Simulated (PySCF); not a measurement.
# C6H14B12 at 3 levels of theory: results, times and hardware

C6H14B12 has 32 atoms, and is taken here as neutral and with spin multiplicity 1. An NMR calculation at the B97-2/pcSseg-1 level (376 basis functions) took 51 s in PySCF, on 1 thread of an Arm Neoverse V2.

Neighbour distances include: C–C 1.45 Å, B–C 1.63 to 1.64 Å, B–B 1.69 to 1.70 Å, C–H 1.08 Å. NMR calculations, run with PySCF 2.14.0 (with in-house routines). Settings: pcSseg-1 (376 functions); density fitting.

| Method | Mean C shielding (ppm) | Mean H shielding (ppm) | HOMO–LUMO gap (eV) | Wall time | Hardware |
| --- | --- | --- | --- | --- | --- |
| KT3 | 105.9 | 29.55 | 5.57 | 58 s | 1 thread, Arm Neoverse N1 |
| OPBE | 104.7 | 29.26 | 5.60 | 59 s | 1 thread, Intel Xeon Platinum 8259CL (Cascade Lake) |
| B97-2 | 101.8 | 29.57 | 7.18 | 51 s | 1 thread, Arm Neoverse V2 |

No ratio to KT3 is drawn for B97-2, since the runs differ in hardware.

Each time is the wall time of a single run on a host shared with other jobs, which makes it rough. Results belong to these settings; their convergence is not shown here.
